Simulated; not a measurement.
# How long does CCSD(T) take for CH7Cl3Si2?

CH7Cl3Si2 has 13 atoms, and is taken here as neutral and with spin multiplicity 1. A run at the CCSD(T)/def2-TZVPP level (339 basis functions) needed 11 s, on one NVIDIA H100 GPU and 4 threads of an AMD EPYC 7R13 (Zen 3).

Neighbour distances: Si–Cl 2.05 to 2.06 Å, Si–C 1.85 Å, Si–H 1.48 Å, C–H 1.09 Å. No bond of normal length joins CH4Cl2Si and SiH3Cl, which come within 2.91 Å. The geometry need not be a minimum. Single points, run with an electronic-structure code.

| Method | Basis | Energy (hartree) | Correlation energy (hartree) | HOMO–LUMO gap (eV) | Wall time | Hardware | Notes |
| --- | --- | --- | --- | --- | --- | --- | --- |
| LDA | def2-TZVPP (339 functions) | −1994.93167 | – | – | 2.6 s | 1 × NVIDIA H100 + 4 threads, AMD EPYC 7R13 (Zen 3) |  |
| PBE-D4 | def2-TZVPP (339 functions) | −2001.21575 | – | – | 2.7 s | 1 × NVIDIA H100 + 4 threads, AMD EPYC 7R13 (Zen 3) |  |
| B97M-V | def2-TZVPP (339 functions) | −2001.63879 | – | – | 4.6 s | 1 × NVIDIA H100 + 4 threads, AMD EPYC 7R13 (Zen 3) |  |
| r²SCAN-D4 | def2-TZVPP (339 functions) | −2001.97314 | – | – | 3.3 s | 1 × NVIDIA H100 + 4 threads, AMD EPYC 7R13 (Zen 3) |  |
| HF | STO-3G (57 functions) | −1976.60499 | – | – | 0.25 s | 4 threads, AMD EPYC 7R13 (Zen 3) |  |
| B3LYP-D4 | def2-TZVPP (339 functions) | −2002.25254 | – | – | 3.4 s | 1 × NVIDIA H100 + 4 threads, AMD EPYC 7R13 (Zen 3) |  |
| PBE0-D4 | def2-TZVPP (339 functions) | −2001.39858 | – | 8.60 | 3.2 s | 1 × NVIDIA H100 + 4 threads, AMD EPYC 7R13 (Zen 3) |  |
| ωB97M-V | def2-TZVPP (339 functions) | −2001.99715 | – | – | 3.8 s | 1 × NVIDIA H100 + 4 threads, AMD EPYC 7R13 (Zen 3) |  |
| PBE-QIDH | def2-TZVPP (339 functions) | −2000.96798 | – | – | 6.0 s | 1 × NVIDIA H100 + 4 threads, AMD EPYC 7R13 (Zen 3) | 26 frozen orbitals |
| MP2 | def2-QZVPP (617 functions) | −1999.70595 | −1.09420 | – | 5.5 s | 1 × NVIDIA H100 + 4 threads, AMD EPYC 7R13 (Zen 3) | 26 frozen orbitals |
| RPA@PBE | def2-TZVPP (339 functions) | −2000.20880 | −1.73356 | – | 5.5 s | 1 × NVIDIA H100 + 4 threads, AMD EPYC 7R13 (Zen 3) | 26 frozen orbitals |
| CCSD(T) | def2-TZVPP (339 functions) | −1999.69086 | −1.13757 | – | 11 s | 1 × NVIDIA H100 + 4 threads, AMD EPYC 7R13 (Zen 3) | 26 frozen orbitals |

No ratio to PBE-D4/def2-TZVPP is drawn for the higher levels, because of different settings or a GPU on a shared host.

The CCSD(T)/def2-TZVPP run was launched with `dft run in.yaml --threads 4 --pin off --events-out ev --progress --plain --max-ram 46080MiB --backend cuda --devices 0, --max-vram 37GiB`.

Times are wall-clock times, each measured once on a host shared with other jobs, which makes it rough. Other jobs may have used the GPU too. The program was a development build of December 2026, and later builds may differ in speed. Unless noted, its times include a search for a lower state from other starts. The results hold for the settings shown, and need not be converged.
